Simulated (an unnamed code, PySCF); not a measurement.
# C6H10P at 4 levels of theory: results, times and hardware

C6H10P (SMILES CC1=C[PH2+]C(C)=C1) has 17 atoms, and is taken here with a charge of +1 and with spin multiplicity 1. A run at the CCSD(T)/def2-SVP level (152 basis functions) finished in 26 s in the unnamed code, on 4 threads of an Arm Neoverse V2.

Neighbour distances: C–P 1.77 to 1.81 Å, C–C 1.36 to 1.49 Å, P–H 1.41 Å, C–H 1.09 to 1.10 Å. Single points, run with the unnamed code. Hardware for each run: 4 threads of an Arm Neoverse V2.
- MP2 (def2-TZVPP, 368 functions; 11 frozen orbitals): 9.0 s; energy −574.73058 hartree, correlation energy −1.11743 hartree
- CCSD(T) (def2-SVP, 152 functions; 11 frozen orbitals): 26 s; energy −574.26367 hartree, correlation energy −1.02945 hartree

No ratio is drawn from the two times, since the runs differ in settings.

Another geometry was used too. Neighbour distances: C–P 1.77 to 1.81 Å, C–C 1.35 to 1.48 Å, P–H 1.38 Å, C–H 1.08 to 1.09 Å. NMR calculation with field gradients and a triplet excitation, run with PySCF 2.14.0 (with in-house routines). Settings: pcSseg-1 (176 functions); density fitting; PBE0 on 1 thread of an Arm Neoverse N1. Result: mean C shielding 81.3 ppm, mean H shielding 27.44 ppm, HOMO–LUMO gap 4.91 eV.

Neighbour distances: C–P 1.77 to 1.81 Å, C–C 1.35 to 1.48 Å, P–H 1.38 Å, C–H 1.08 to 1.09 Å. Single point, run with the unnamed code. Settings: def2-SVP (152 functions); no search from other starts. r²SCAN-D4 took 1.8 s on 4 threads of an Arm Neoverse V2. Result: energy −575.27861 hartree.

The CCSD(T)/def2-SVP run was launched with `dft run input.yaml --threads 4 --pin off --max-ram 7830MiB --events-out events.jsonl --progress --plain --runs-dir runs`.

Times are wall-clock times, each measured once on a host shared with other jobs, which makes it rough. The times of the unnamed code are those of a development build of December 2026. Unless noted, its times include a search for a lower state from other starts. Results belong to these settings; their convergence is not shown here.
